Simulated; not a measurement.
# Hf2O3: results and run times by method

The system is a crystal of composition Hf2O3. A run at the r²SCAN level (10 atoms, 6×6×6 k mesh) finished in 21 s, on 1 thread of an Intel Xeon 6975P-C (Granite Rapids).

Starting cell: 10 atoms, space group R-3c, edges of 5.854 Å, angles of 55.8°, 12.79 Å³ per atom. Relaxation of cell and atoms, run with an electronic-structure code. Settings: plane waves to 420 eV with PAW; a 6×6×6 k mesh; no spin polarisation. PBE took 71 s on 1 thread of an Intel Xeon 6975P-C (Granite Rapids). Result: relaxed volume 12.79 Å³/atom, no gap.

Another cell: 10 atoms, space group R-3c, edges of 5.836 Å, angles of 56.1°, 12.79 Å³ per atom. Single point with forces and stress, run with an electronic-structure code. Settings: plane waves to 500 eV with PAW; a 6×6×6 k mesh; no spin polarisation. r²SCAN took 21 s on 1 thread of an Intel Xeon 6975P-C (Granite Rapids). Result: no gap, pressure −4.7 GPa, largest force 0.270 eV/Å.

The r²SCAN run was launched with `dft run input.yaml --threads 1 --pin off --max-ram 2560MiB --backend cpu --events-out ev --progress --plain --runs-dir out`.

Each time is the wall time of a single run on a host shared with other jobs, which makes it rough. The program was a development build of December 2026, and later builds may differ in speed. The results hold for the settings shown, and need not be converged.
